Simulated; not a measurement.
MoSi4 at 8 levels of theory: results, times and hardware

MoSi4 has 5 atoms, and is taken here with a charge of −1 and with spin multiplicity 2. A run at the CCSD(T)/def2-SVPD level (130 basis functions) finished in 46 s, on 4 threads of an Arm Neoverse V2, building on an earlier run. Every run below took under a minute.

Neighbour distances: Mo–Si 2.35 to 2.85 Å, Si–Si 2.36 to 2.63 Å. Single points, computed with an electronic-structure code. Settings: unrestricted; no search from other starts; core potential; started from an earlier run. Each run used 4 threads of an Arm Neoverse V2.

Method      Basis                       Energy (hartree)  Correlation energy (hartree)  Wall time  Notes
PBE-D4      def2-TZVPD (212 functions)  −1225.70747       –                             6.0 s      also forces
revPBE-D4   def2-TZVPD (212 functions)  −1226.09584       –                             5.5 s
r²SCAN-D4   def2-TZVPD (212 functions)  −1226.15846       –                             33 s
B3LYP-D4    def2-TZVPD (212 functions)  −1226.31487       –                             11 s
PBE0-D4     def2-TZVPD (212 functions)  −1225.73704       –                             15 s
r²SCANh-D4  def2-TZVPD (212 functions)  −1226.12355       –                             40 s
MP2         def2-TZVPD (212 functions)  −1224.06836       −0.86941                      6.0 s      20 frozen orbitals
CCSD(T)     def2-SVPD (130 functions)   −1223.59872       −0.81645                      46 s       20 frozen orbitals

No ratio to PBE-D4/def2-TZVPD is drawn for the higher levels, since the runs differ in settings. The highest filled level lies above zero in at least one run, where the extra charge is then held only by the finite basis. ⟨S²⟩ of the unrestricted determinant reaches 2.86, against 0.75 for a pure spin state. The T1 diagnostic reaches 0.093, so coupled cluster is less dependable here than usual.

The CCSD(T)/def2-SVPD run was launched with:
    dft run in.yaml --threads 4 --pin off --events-out ev --progress --plain --max-ram 4787MiB

Times are wall-clock times, each measured once on a host shared with other jobs, which makes it rough. The times of the program are those of a development build of December 2026. The results hold for the settings shown, and need not be converged.
